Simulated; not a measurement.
# What LDA and CCSD(T) cost for CH2FNO

CH2FNO (SMILES N=C(O)F) has 6 atoms, and is taken here as neutral and with spin multiplicity 1. A run at the CCSD(T)/def2-TZVPP level (152 basis functions) needed 21 s, on 2 threads of an Arm Neoverse V2.

Neighbour distances include: C–F 1.33 Å, C–O 1.32 Å, C–N 1.25 Å, O–H 0.97 Å. Single points, computed with an electronic-structure code. Each run used 2 threads of an Arm Neoverse V2.

| Method | Basis | Energy (hartree) | Correlation energy (hartree) | HOMO–LUMO gap (eV) | Dipole (D) | Wall time | Notes |
| --- | --- | --- | --- | --- | --- | --- | --- |
| LDA | def2-TZVPP (152 functions) | −267.28910 | – | 6.75 | – | 0.65 s |  |
| revPBE-D4 | def2-TZVPP (152 functions) | −269.17333 | – | 6.86 | – | 1.9 s |  |
| B97M-V | def2-TZVPP (152 functions) | −269.17590 | – | 7.65 | – | 4.3 s |  |
| r²SCAN-D4 | def2-TZVPP (152 functions) | −269.11784 | – | 7.43 | 0.53 | 2.3 s | also forces |
| HSE06-D4 | def2-TZVPP (152 functions) | −268.95369 | – | 8.62 | – | 1.4 s |  |
| PBE0-D4 | def2-TZVPP (152 functions) | −268.96564 | – | 9.40 | – | 1.2 s |  |
| r²SCAN0-D4 | def2-TZVPP (152 functions) | −269.07718 | – | 9.85 | – | 2.2 s |  |
| PBE-QIDH | def2-TZVPP (152 functions) | −268.92380 | – | – | – | 2.6 s | 4 frozen orbitals |
| MP2 | def2-QZVPP (288 functions) | −268.81910 | −0.90744 | – | – | 6.5 s | 4 frozen orbitals |
| RPA@PBE | def2-TZVPP (152 functions) | −269.12608 | −1.27447 | – | – | 2.3 s | 4 frozen orbitals |
| CCSD(T) | def2-TZVPP (152 functions) | −268.77907 | −0.87928 | – | – | 21 s | 4 frozen orbitals |
| CCSDT | STO-3G (22 functions) | −264.34726 | −0.20437 | – | – | 0.30 s | 4 frozen orbitals |

With matching settings and hardware, PBE-QIDH/def2-TZVPP took about 1.3 times as long as revPBE-D4/def2-TZVPP, RPA@PBE/def2-TZVPP about 1.2 times and CCSD(T)/def2-TZVPP about 11 times. No ratio to revPBE-D4/def2-TZVPP is drawn for r²SCAN-D4/def2-TZVPP, MP2/def2-QZVPP or CCSDT/STO-3G, since the runs differ in settings.

The CCSD(T)/def2-TZVPP run was launched with `dft run in.yaml --threads 2 --pin off --events-out ev --progress --plain --max-ram 4352MiB`.

Times are wall-clock times, each measured once on a shared host, where other jobs can slow it. The times of the program are those of a development build of December 2026. Unless noted, its times include a search for a lower state from other starts. The results hold for the settings shown, and need not be converged.
